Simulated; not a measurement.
# How long does CCSD(T) take for C5H9BFN?

C5H9BFN (SMILES C=C(F)C=NB(C)C) has 17 atoms, and is taken here as neutral and with spin multiplicity 1. A run at the CCSD(T)/def2-SVP level (157 basis functions) finished in 21 s, on 4 threads of an AMD EPYC 9R45 (Zen 5). Every run below took under a minute.

Neighbour distances include: C–F 1.33 Å, C–N 1.25 Å, C–C 1.33 to 1.47 Å, B–N 1.38 Å. Single points, computed with an electronic-structure code. Each run used 4 threads of an AMD EPYC 9R45 (Zen 5).

| Method | Basis | Energy (hartree) | Correlation energy (hartree) | Wall time | Notes |
| --- | --- | --- | --- | --- | --- |
| MP2 | def2-TZVPP (374 functions) | −374.67431 | −1.36912 | 5.7 s | 8 frozen orbitals |
| CCSD(T) | def2-SVP (157 functions) | −374.09262 | −1.21401 | 21 s | 8 frozen orbitals |

No ratio is drawn from the two times, since the runs differ in settings.

Another geometry was used too. Neighbour distances include: C–F 1.35 Å, C–N 1.25 Å, C–C 1.33 to 1.46 Å, B–N 1.34 Å. Single point, run with an electronic-structure code. Settings: def2-SVP (157 functions); no search from other starts. r²SCAN-D4 took 0.80 s on 4 threads of an AMD EPYC 9R45 (Zen 5). Result: energy −374.91383 hartree.

The CCSD(T)/def2-SVP run was launched with `dft run input.yaml --threads 4 --pin off --max-ram 7830MiB --events-out events.jsonl --progress --plain --runs-dir runs`.

Times are wall-clock times, each measured once on a host shared with other jobs, which makes it rough. The program was a development build of December 2026, and later builds may differ in speed. Unless noted, its times include a search for a lower state from other starts. Results belong to these settings; their convergence is not shown here.
